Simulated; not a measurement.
# The cost of calculations on C6H3ClZr

C6H3ClZr has 11 atoms, and is taken here with a charge of +1 and with spin multiplicity 2. A run at the B97/STO-3G level (69 basis functions) took 26 s, on 4 threads of an Arm Neoverse V1. Every run below took under five minutes.

Neighbour distances: Zr–Cl 2.33 Å, Zr–C 2.16 Å, C–C 1.22 Å, C–H 1.07 Å. Single points with forces, run with an electronic-structure code. Hardware for each run: 4 threads of an Arm Neoverse V1.

| Method | Basis | Energy (hartree) | Wall time | Notes |
| --- | --- | --- | --- | --- |
| LDA | def2-TZVP (281 functions) | −733.60023 | 92 s | restricted open-shell; core potential |
| B97 | STO-3G (69 functions) | −4187.07887 | 26 s | unrestricted |

No ratio is drawn from the two times, since the runs differ in settings.

The B97/STO-3G run was launched with `dft run in.yaml --threads 4 --pin off --events-out ev --progress --plain --max-ram 11315MiB`.

Times are wall-clock times, each measured once on a host shared with other jobs, which makes it rough. The times of the program are those of a development build of December 2026. Unless noted, its times include a search for a lower state from other starts. Results belong to these settings; their convergence is not shown here.
